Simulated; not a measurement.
# How long does CCSD(T) take for C5H6O?

C5H6O (SMILES CC(C)=C=C=O) has 12 atoms, and is taken here as neutral and with spin multiplicity 1. A run at the CCSD(T)/def2-TZVPP level (270 basis functions) finished in 4.5 min, on 4 threads of an Arm Neoverse V1. Every run below took under five minutes.

Neighbour distances: C–O 1.17 Å, C–C 1.28 to 1.50 Å, C–H 1.09 to 1.10 Å. Single points, computed with an electronic-structure code. Each run used 4 threads of an Arm Neoverse V1.

| Method | Basis | Energy (hartree) | Correlation energy (hartree) | HOMO–LUMO gap (eV) | Dipole (D) | Wall time | Notes |
| --- | --- | --- | --- | --- | --- | --- | --- |
| PBE-D4 | def2-TZVPP (270 functions) | −269.08425 | – | 2.21 | 3.68 | 3.2 s | also forces |
| r²SCAN-D4 | def2-TZVPP (270 functions) | −269.25748 | – | 2.55 | 3.86 | 5.5 s | also forces |
| B3LYP-D4 | def2-TZVPP (270 functions) | −269.42919 | – | 3.90 | 3.84 | 6.0 s | also forces |
| PBE0-D4 | def2-TZVPP (270 functions) | −269.09315 | – | 4.30 | – | 3.4 s |  |
| ωB97X-V | def2-TZVPP (270 functions) | −269.31593 | – | 8.74 | – | 9.0 s |  |
| B2PLYP | def2-TZVPP (270 functions) | −269.18291 | – | – | – | 8.0 s | 6 frozen orbitals |
| MP2 | def2-QZVPP (522 functions) | −268.84214 | −1.10330 | – | – | 39 s | 6 frozen orbitals |
| CCSD(T) | def2-TZVPP (270 functions) | −268.84045 | −1.11329 | – | – | 4.5 min | 6 frozen orbitals |

At the same numerical settings on the same kind of machine, r²SCAN-D4/def2-TZVPP took about 1.7 times as long as PBE-D4/def2-TZVPP, and B3LYP-D4/def2-TZVPP about 1.9 times. No ratio to PBE-D4/def2-TZVPP is drawn for the other higher levels, since the runs differ in settings.

The CCSD(T)/def2-TZVPP run was launched with `dft run in.yaml --threads 4 --pin off --events-out ev --progress --plain --max-ram 10444MiB`.

Times are wall-clock times, each measured once on a host shared with other jobs, which makes it rough. The program was a development build of December 2026, and later builds may differ in speed. Unless noted, its times include a search for a lower state from other starts. The results hold for the settings shown, and need not be converged.
